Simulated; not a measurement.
Timings for AsH: PBE, full CI and more

AsH has 2 atoms, and is taken here as neutral and with spin multiplicity 3, which need not be its ground state. A run at the full CI/aug-cc-pVDZ level (45 basis functions) took 8.5 s, on one NVIDIA H100 GPU and 2 threads of an AMD EPYC 7R13 (Zen 3). Every run below took under a minute.

No bond of normal length joins As and H, which come within 2.05 Å. Single points, computed with an electronic-structure code.

Method    Basis                       Energy (hartree)  Correlation energy (hartree)  Wall time  Hardware                                            Notes
PBE       aug-cc-pVDZ (45 functions)  −2236.01475       –                             0.83 s     1 thread, AMD EPYC 7R13 (Zen 3)                     unrestricted
r²SCAN    aug-cc-pVDZ (45 functions)  −2236.33982       –                             2.1 s      1 thread, AMD EPYC 7R13 (Zen 3)                     unrestricted
HF        aug-cc-pVDZ (45 functions)  −2234.69265       –                             0.77 s     1 thread, AMD EPYC 7R13 (Zen 3)                     unrestricted
B3LYP     aug-cc-pVDZ (45 functions)  −2236.39638       –                             1.3 s      1 thread, AMD EPYC 7R13 (Zen 3)                     unrestricted
HSE06     aug-cc-pVDZ (45 functions)  −2236.08018       –                             1.5 s      1 thread, AMD EPYC 7R13 (Zen 3)                     unrestricted
PBE0      aug-cc-pVDZ (45 functions)  −2236.07815       –                             1.1 s      1 thread, AMD EPYC 7R13 (Zen 3)                     unrestricted
B2PLYP    aug-cc-pVDZ (45 functions)  −2235.93181       –                             1.6 s      1 thread, AMD EPYC 7R13 (Zen 3)                     14 frozen orbitals; unrestricted
RPA@PBE   aug-cc-pVDZ (45 functions)  −2234.85044       −0.17851                      1.1 s      1 thread, AMD EPYC 7R13 (Zen 3)                     14 frozen orbitals; unrestricted
CCSD(T)   aug-cc-pVDZ (45 functions)  −2234.79986       −0.10720                      4.8 s      1 thread, AMD EPYC 7R13 (Zen 3)                     14 frozen orbitals; unrestricted
CCSD(T)   aug-cc-pVTZ (82 functions)  −2234.89016       −0.12752                      7.5 s      1 thread, AMD EPYC 9R45 (Zen 5)                     14 frozen orbitals; unrestricted; also forces
CCSDT(Q)  aug-cc-pVDZ (45 functions)  −2234.80114       −0.10849                      9.0 s      1 thread, AMD EPYC 7R13 (Zen 3)                     14 frozen orbitals; unrestricted
CCSDTQ    aug-cc-pVDZ (45 functions)  −2234.80117       −0.10851                      20 s       1 × NVIDIA H100 + 2 threads, AMD EPYC 7R13 (Zen 3)  14 frozen orbitals; unrestricted
full CI   aug-cc-pVDZ (45 functions)  −2234.80088       –                             8.5 s      1 × NVIDIA H100 + 2 threads, AMD EPYC 7R13 (Zen 3)  14 frozen orbitals; restricted open-shell

No ratio to PBE/aug-cc-pVDZ is drawn for the higher levels, because of different hardware or settings or searches for a lower state. ⟨S²⟩ of the unrestricted determinant reaches 2.31, against 2.00 for a pure spin state. CCSDTQ/aug-cc-pVDZ lies 1.31 millihartree below CCSD(T)/aug-cc-pVDZ. The T1 diagnostic reaches 0.067, so coupled cluster is less dependable here than usual. A busy host probably lengthened the run of full CI/aug-cc-pVDZ.

The full CI/aug-cc-pVDZ run was launched with:
    dft run in.yaml --threads 2 --pin off --events-out ev --progress --plain --max-ram 24576MiB --backend cuda --devices 0, --max-vram 18GiB

Times are wall-clock times, each measured once on a host shared with other jobs, which makes it rough. Other jobs may have used the GPU too. The program was a development build of December 2026, and later builds may differ in speed. Unless noted, its times include a search for a lower state from other starts. The results hold for the settings shown, and need not be converged.
